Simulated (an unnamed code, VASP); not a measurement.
# Timings for Si63P: HSE06 and more

The system is a supercell of composition Si63P with a charge of +1 per cell. A run at the HSE06 level (64 atoms, 1×1×1 shifted k mesh) finished in 14 s in the unnamed code, on one NVIDIA GB300 GPU and 32 threads of an Arm Neoverse V2.

Cell: 64 atoms, edges of 10.866 Å, angles of 90°, 20.04 Å³ per atom. Single points with forces, populations and analysis of states, computed with the unnamed code. Settings: a 1×1×1 shifted k mesh; no spin polarisation; symmetry off. Hardware for each run: one NVIDIA GB300 GPU and 32 threads of an Arm Neoverse V2.

| Method | Basis | Gap (eV) | Largest force (eV/Å) | Wall time |
| --- | --- | --- | --- | --- |
| r²SCAN | PAW, 500 eV | 1.34 | 0.026 | 3.8 s |
| HSE06 | PAW, 420 eV | 1.75 | 0.052 | 14 s |

No ratio is drawn from the two times, since the runs differ in settings.

Cell: 64 atoms, edges of 10.866 Å, angles of 90°, 20.04 Å³ per atom. Its atoms' positions may differ from those above. Single points with forces and stress, run with VASP 6.6.1. Settings: plane waves to 400 eV with PAW (P, Si); a 1×1×1 shifted k mesh; no spin polarisation; symmetry off. Hardware for each run: 1 MPI rank on an Intel Xeon.

| Method | Largest force (eV/Å) | Notes |
| --- | --- | --- |
| PBEsol | 0.006 |  |
| HSE06 | 0.027 | PRECFOCK = Fast |

The HSE06 (unnamed code) run was launched with `dft run in.yaml --threads 32 --pin off --max-ram 171000MiB --runs-dir r --events-out ev --progress --plain --backend cuda --devices 0,`.

Each time is the wall time of a single run on a shared host, where other jobs can slow it. Other jobs may have used the GPU too. The times of the unnamed code are those of a development build of December 2026. Gaps lie between the cell's highest filled and lowest empty level on the k mesh. The results hold for the settings shown, and need not be converged.
